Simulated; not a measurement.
# What HF and r²SCAN cost for CH3FMgO

CH3FMgO (SMILES O[CH2][Mg][F]) has 7 atoms, and is taken here as neutral and with spin multiplicity 1. A run at the r²SCAN-D4/def2-SVP level (75 basis functions) needed 4.8 s, on 1 thread of an AMD EPYC (Zen 3). Every run below took under ten seconds.

Neighbour distances include: Mg–F 1.75 Å, Mg–C 2.12 Å, C–O 1.39 Å, O–H 0.97 Å. Single points, computed with an electronic-structure code. Each run used 1 thread of an AMD EPYC (Zen 3).

| Method | Basis | Energy (hartree) | Wall time | Notes |
| --- | --- | --- | --- | --- |
| r²SCAN-D4 | def2-SVP (75 functions) | −414.69649 | 4.8 s | no search from other starts |
| HF | STO-3G (27 functions) | −408.09448 | 0.59 s |  |

No cost ratio is given, since the runs differ in settings.

The r²SCAN-D4/def2-SVP run was launched with `dft run input.yaml --threads 1 --pin off --max-ram 2610MiB --events-out events.jsonl --progress --plain --runs-dir runs`.

Each time is the wall time of a single run on a shared host, where other jobs can slow it. The times of the program are those of a development build of December 2026. Unless noted, its times include a search for a lower state from other starts. The results hold for the settings shown, and need not be converged.
